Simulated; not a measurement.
# Na8Li: results and run times by method

Na8Li has 9 atoms, and is taken here with a charge of −1 and with spin multiplicity 1. A run at the CCSD(T)/def2-SVPD level (156 basis functions) finished in 2.8 min, on 4 threads of an Arm Neoverse V2, building on an earlier run. Every run below took under five minutes.

Neighbour distances: Na–Na 3.55 to 4.02 Å, Na–Li 3.15 to 3.41 Å. Single points, run with an electronic-structure code. Settings: no search from other starts; started from an earlier run. Each one ran with 4 threads of an Arm Neoverse V2.

| Method | Basis | Energy (hartree) | Correlation energy (hartree) | HOMO–LUMO gap (eV) | Wall time | Notes |
| --- | --- | --- | --- | --- | --- | --- |
| PBE | def2-TZVPD (297 functions) | −1305.01062 | – | 0.54 | 9.5 s | also forces |
| r²SCAN | def2-TZVPD (297 functions) | −1305.67522 | – | 0.59 | 18 s |  |
| HF | def2-TZVPD (297 functions) | −1302.30776 | – | 2.99 | 9.5 s |  |
| BHLYP | def2-TZVPD (297 functions) | −1305.84161 | – | 1.92 | 20 s |  |
| PBE0 | def2-TZVPD (297 functions) | −1305.11758 | – | 1.23 | 14 s |  |
| PBE-QIDH | def2-TZVPD (297 functions) | −1304.81006 | – | – | 20 s | 8 frozen orbitals |
| MP2 | def2-TZVPD (297 functions) | −1303.80133 | −1.49352 | – | 19 s | 8 frozen orbitals |
| CCSD(T) | def2-SVPD (156 functions) | −1302.02709 | −0.19495 | – | 2.8 min | 8 frozen orbitals |

No ratio to PBE/def2-TZVPD is drawn for the higher levels, since the runs differ in settings.

The CCSD(T)/def2-SVPD run was launched with `dft run in.yaml --threads 4 --pin off --events-out ev --progress --plain --max-ram 4787MiB`.

Each time is the wall time of a single run on a shared host, where other jobs can slow it. The times of the program are those of a development build of December 2026. The results hold for the settings shown, and need not be converged.
